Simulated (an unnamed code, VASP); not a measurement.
# Cr3Sn: PBE and HSE06

The system is a crystal of composition Cr3Sn. A run at the HSE06 level (8 atoms, 4×6×4 k mesh) needed 11 min in the unnamed code, on 2 threads of an Arm Neoverse V2.

Cell: 8 atoms, space group Pmmn, edges of 5.413, 4.336 and 4.702 Å, angles of 90°, 13.80 Å³ per atom. Single point with forces, stress, bands on a path, DOS, Bader charges, populations and fields on a grid, run with the unnamed code. Settings: plane waves to 420 eV with PAW; a 4×6×4 k mesh; no spin polarisation. HSE06 took 11 min on 2 threads of an Arm Neoverse V2. Result: no gap, pressure −6.9 GPa, largest force 0.832 eV/Å.

The forces show that the atoms are well away from equilibrium.

The cell is the same as above. Single point with forces and stress, run with VASP 6.6.1. Settings: plane waves to 520 eV with PAW (Cr_pv, Sn_d); a 6×8×7 k mesh; no spin polarisation; PBE. Result: no gap, pressure 0.9 GPa, largest force 0.978 eV/Å.

The forces show that the atoms are well away from equilibrium.

The HSE06 run was launched with `dft run input.yaml --threads 2 --pin off --max-ram 5120MiB --backend cpu --events-out ev --progress --plain --runs-dir out`.

Each time is the wall time of a single run on a host shared with other jobs, which makes it rough. The times of the unnamed code are those of a development build of December 2026. Results belong to these settings; their convergence is not shown here.
